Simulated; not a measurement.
# The cost of calculations on Ag3H4

Ag3H4 has 7 atoms, and is taken here with a charge of +1 and with spin multiplicity 1. A run at the PBE0-D4/def2-TZVP level (144 basis functions) needed 2.6 s, on 4 threads of an Arm Neoverse N1, building on an earlier run.

Neighbour distances: Ag–Ag 2.86 to 2.89 Å, Ag–H 1.70 to 1.96 Å. Single points, run with an electronic-structure code. Settings: def2-TZVP (144 functions); no search from other starts; core potential; started from an earlier run. Each run used 4 threads of an Arm Neoverse N1.
- PBE-D4: 2.5 s; energy −443.18436 hartree, HOMO–LUMO gap 3.43 eV
- PBE0-D4: 2.6 s; energy −443.13266 hartree, HOMO–LUMO gap 5.43 eV

No ratio is drawn from the two times, because of a start from an earlier run.

The PBE0-D4 run was launched with `dft run in.yaml --threads 4 --pin off --events-out ev --progress --plain --max-ram 3916MiB`.

Each time is the wall time of a single run on a shared host, where other jobs can slow it. The program was a development build of December 2026, and later builds may differ in speed. Results belong to these settings; their convergence is not shown here.
